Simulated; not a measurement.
What HF and r²SCAN cost for C2H3FSi2

C2H3FSi2 has 8 atoms, and is taken here as neutral and with spin multiplicity 1. A run at the r²SCAN-D4/def2-SVP level (93 basis functions) needed 3.9 s, on 1 thread of an Arm Neoverse V2. Every run below took under ten seconds.

Neighbour distances: Si–F 1.68 Å, Si–C 1.87 to 1.95 Å, C–C 1.54 Å, C–H 1.09 Å. Single points, run with an electronic-structure code. Each run used 1 thread of an Arm Neoverse V2.

Method     Basis                    Energy (hartree)  Wall time  Notes
r²SCAN-D4  def2-SVP (93 functions)  −756.32855        3.9 s      no search from other starts
HF         STO-3G (36 functions)    −745.70159        0.22 s

No ratio is drawn from the two times, since the runs differ in settings.

The r²SCAN-D4/def2-SVP run was launched with:
    dft run input.yaml --threads 1 --pin off --max-ram 2610MiB --events-out events.jsonl --progress --plain --runs-dir runs

Times are wall-clock times, each measured once on a shared host, where other jobs can slow it. The program was a development build of December 2026, and later builds may differ in speed. Unless noted, its times include a search for a lower state from other starts. The results hold for the settings shown, and need not be converged.
